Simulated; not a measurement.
How long does CCSD(T) take for AlSiH3SO?

AlSiH3SO has 7 atoms, and is taken here as neutral and with spin multiplicity 1. A run at the CCSD(T)/def2-TZVPP level (199 basis functions) took 38 s, on 2 threads of an Arm Neoverse V2.

Neighbour distances include: Si–S 2.14 Å, Si–O 1.62 Å, Al–O 1.70 Å, S–H 1.34 Å. Single points, run with an electronic-structure code. Settings: def2-TZVPP (199 functions). Each run used 2 threads of an Arm Neoverse V2.

Method     Energy (hartree)  Correlation energy (hartree)  HOMO–LUMO gap (eV)  Wall time  Notes
PBE-D4     −1006.79080       –                             –                   1.7 s
r²SCAN-D4  −1007.20664       –                             –                   4.4 s
B3LYP-D4   −1007.40359       –                             –                   2.7 s
PBE0-D4    −1006.87336       –                             5.70                2.7 s
ωB97M-V    −1007.25149       –                             –                   9.0 s
CCSD(T)    −1005.84490       −0.65261                      –                   38 s       16 frozen orbitals

On like hardware and at like settings, r²SCAN-D4 took about 2.6 times as long as PBE-D4, ωB97M-V about 5.3 times and CCSD(T) about 22 times.

The CCSD(T) run was launched with:
    dft run in.yaml --threads 2 --pin off --events-out ev --progress --plain --max-ram 4352MiB

Times are wall-clock times, each measured once on a host shared with other jobs, which makes it rough. The program was a development build of December 2026, and later builds may differ in speed. Unless noted, its times include a search for a lower state from other starts. Results belong to these settings; their convergence is not shown here.
